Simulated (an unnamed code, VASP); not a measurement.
TiRe3: results and run times by method

The system is a crystal of composition TiRe3. A relaxation of cell and atoms at the r²SCAN level (4 atoms, 12×12×12 k mesh) needed 85 s in the unnamed code, on 1 thread of an Arm Neoverse V2.

Starting cell: 4 atoms, space group Pm-3m, edges of 3.916 Å, angles of 90°, 15.02 Å³ per atom. Relaxation of cell and atoms, run with the unnamed code. Settings: plane waves to 500 eV with PAW; a 12×12×12 k mesh; no spin polarisation. r²SCAN took 85 s on 1 thread of an Arm Neoverse V2. Result: relaxed volume 15.01 Å³/atom, no gap.

Starting cell: 4 atoms, space group Pm-3m, edges of 4.539 Å, angles of 90°, 23.38 Å³ per atom. Relaxation of cell and atoms, computed with VASP 6.6.1. Settings: plane waves to 600 eV with PAW (Re, Ti_sv); a 10×10×10 k mesh; no spin polarisation; PBE. Result: relaxed volume 23.57 Å³/atom, no gap.

The r²SCAN run was launched with:
    dft run input.yaml --threads 1 --pin off --max-ram 2560MiB --backend cpu --events-out ev --progress --plain --runs-dir out

Times are wall-clock times, each measured once on a shared host, where other jobs can slow it. The unnamed code was a development build of December 2026, and later builds may differ in speed. The results hold for the settings shown, and need not be converged.
